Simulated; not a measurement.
# The cost of calculations on C2H6FISi

C2H6FISi (SMILES F[SiH2]CCI) has 11 atoms, and is taken here as neutral and with spin multiplicity 1. A run at the r²SCAN-D4/def2-SVP level (116 basis functions) took 2.6 s, on 2 threads of an Arm Neoverse V1. Every run below took under ten seconds.

Neighbour distances include: C–I 2.16 Å, Si–F 1.61 Å, Si–C 1.91 Å, C–C 1.51 Å. Single points, run with an electronic-structure code. Hardware for each run: 2 threads of an Arm Neoverse V1.

| Method | Basis | Energy (hartree) | Wall time | Notes |
| --- | --- | --- | --- | --- |
| r²SCAN-D4 | def2-SVP (116 functions) | −766.68250 | 2.6 s | no search from other starts; core potential |
| HF | STO-3G (57 functions) | −7312.67127 | 0.50 s |  |

No ratio is drawn from the two times, since the runs differ in settings.

The r²SCAN-D4/def2-SVP run was launched with `dft run input.yaml --threads 2 --pin off --max-ram 4350MiB --events-out events.jsonl --progress --plain --runs-dir runs`.

Each time is the wall time of a single run on a host shared with other jobs, which makes it rough. The times of the program are those of a development build of December 2026. Unless noted, its times include a search for a lower state from other starts. Results belong to these settings; their convergence is not shown here.
